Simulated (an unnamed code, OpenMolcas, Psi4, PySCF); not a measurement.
NH2: results and run times by method

NH2 has 3 atoms, and is taken here with a charge of +1 and with spin multiplicity 1.

Neighbour distances: N–H 1.03 Å. Single points, computed with the unnamed code. Hardware for each run: 1 thread of an Arm Neoverse V2.

Method          Basis                    Energy (hartree)  Correlation energy (hartree)  Wall time  Notes
PBE             cc-pVDZ (24 functions)   −55.35894         –                             0.66 s     unrestricted
r²SCAN          cc-pVDZ (24 functions)   −55.40427         –                             1.7 s      unrestricted; also forces
HF              cc-pVDZ (24 functions)   −55.16719         –                             0.09 s     unrestricted
B3LYP           cc-pVDZ (24 functions)   −55.43372         –                             0.54 s     unrestricted
PBE0            cc-pVDZ (24 functions)   −55.34748         –                             0.15 s
ωB97M-V         cc-pVDZ (24 functions)   −55.40435         –                             2.0 s      unrestricted; also forces
B2PLYP          cc-pVDZ (24 functions)   −55.38093         –                             0.63 s     1 frozen orbital; unrestricted
MP2             def2-SVP (24 functions)  −55.20757         −0.12136                      0.09 s     1 frozen orbital
RPA@PBE         cc-pVDZ (24 functions)   −55.37801         −0.21562                      0.84 s     1 frozen orbital; unrestricted
SC-NEVPT2(2,3)  6-31G (13 functions)     −55.18177         –                             0.09 s     frozen core; density fitting; also forces
CCSD(T)         cc-pVDZ (24 functions)   −55.29158         −0.15173                      0.18 s     1 frozen orbital; also forces
CCSD(T)         pcseg-2 (58 functions)   −55.34032         −0.18769                      1.3 s      no frozen orbitals; also forces
BCCD(T)         cc-pVDZ (24 functions)   −55.29157         −0.15173                      0.18 s     1 frozen orbital
CCSDT(Q)        cc-pVDZ (24 functions)   −55.29247         −0.15263                      0.51 s     1 frozen orbital
CCSDTQ          cc-pVDZ (24 functions)   −55.29251         −0.15267                      3.7 s      1 frozen orbital
full CI         cc-pVDZ (24 functions)   −55.29252         –                             2.3 s      1 frozen orbital

On like hardware and at like settings, full CI/cc-pVDZ took about 0.62 times as long as CCSDTQ/cc-pVDZ. A ratio under one can come from fewer iterations or a quieter host. ⟨S²⟩ of the unrestricted determinant reaches 0.79, against 0.00 for a pure spin state. CCSDTQ/cc-pVDZ lies 0.93 millihartree below CCSD(T)/cc-pVDZ.

Neighbour distances: N–H 1.03 Å. Single points, run with Psi4 1.11. Settings: def2-TZVPPD (71 functions). Hardware for each run: 1 thread of an Intel Xeon at 2.5 GHz (Skylake/Cascade Lake).

Method   Energy (hartree)  Correlation energy (hartree)  HOMO–LUMO gap (eV)  Notes
revPBE   −55.41747         –                             0.84                also forces
TPSS     −55.44174         –                             1.34                also forces
HF       −55.15602         –                             15.57               also forces
TPSSh    −55.43662         –                             2.80                also forces
B2PLYP   −55.39346         –                             –                   1 frozen orbital; density fitting for correlation
MP2      −55.30988         −0.15386                      –                   1 frozen orbital
MP3      −55.32991         −0.17389                      –                   1 frozen orbital
CCSD(T)  −55.34129         −0.18527                      –                   1 frozen orbital

MP2 gives 83 % of the correlation energy of CCSD(T).

Another geometry was used too. Neighbour distances: N–H 1.06 Å. Single points, run with PySCF 2.14.0 (with in-house routines).

Method         Basis                        Energy (hartree)  Correlation energy (hartree)  HOMO–LUMO gap (eV)  Hardware                                               Notes
OPBE           ma-def2-TZVP (47 functions)  −55.40292         –                             0.71                1 thread, AMD EPYC 7B13 (Zen 3)                        density fitting
r²SCAN-D3(BJ)  ma-def2-TZVP (47 functions)  −55.39361         –                             1.64                1 thread, AMD EPYC 7B13 (Zen 3)                        density fitting
HF             aug-cc-pVTZ (92 functions)   −55.15435         –                             15.34               1 thread, Intel Xeon Platinum 8488C (Sapphire Rapids)  density fitting
HSE06          ma-def2-TZVP (47 functions)  −55.37065         –                             3.54                1 thread, AMD EPYC 7B13 (Zen 3)                        density fitting
MP2            aug-cc-pVTZ (92 functions)   −55.31181         −0.15747                      –                   1 thread, Intel Xeon Platinum 8488C (Sapphire Rapids)  1 frozen orbital
CCSD(T)        aug-cc-pVTZ (92 functions)   −55.34336         −0.18902                      –                   1 thread, Intel Xeon Platinum 8488C (Sapphire Rapids)  1 frozen orbital

No ratio to OPBE/ma-def2-TZVP is drawn for the higher levels, because of different hardware or settings or a very short run. MP2/aug-cc-pVTZ gives 83 % of the correlation energy of CCSD(T)/aug-cc-pVTZ.

Neighbour distances: N–H 1.03 Å. Single points, computed with OpenMolcas 26.06. Settings: def2-TZVPPD (71 functions). Each one ran with 1 thread of an Arm Neoverse V1.

Method   Energy (hartree)  Correlation energy (hartree)  HOMO–LUMO gap (eV)  Notes
PBE      −55.35794         –                             0.71
r²SCAN   −55.39401         –                             1.79
HF       −55.15602         –                             15.57
PBE0     −55.36564         –                             4.50
B2PLYP   −55.39347         –                             –                   1 frozen orbital
MP2      −55.30988         −0.15386                      –                   1 frozen orbital
CCSD(T)  −55.34129         −0.18527                      –                   1 frozen orbital

MP2 gives 83 % of the correlation energy of CCSD(T).

The CCSD(T)/def2-TZVPPD (OpenMolcas) run was launched with:
    pymolcas calc.inp > calc.log

Times are wall-clock times, each measured once on a shared host, where other jobs can slow it. The unnamed code was a development build of December 2026, and later builds may differ in speed. Unless noted, its times include a search for a lower state from other starts. The results hold for the settings shown, and need not be converged.
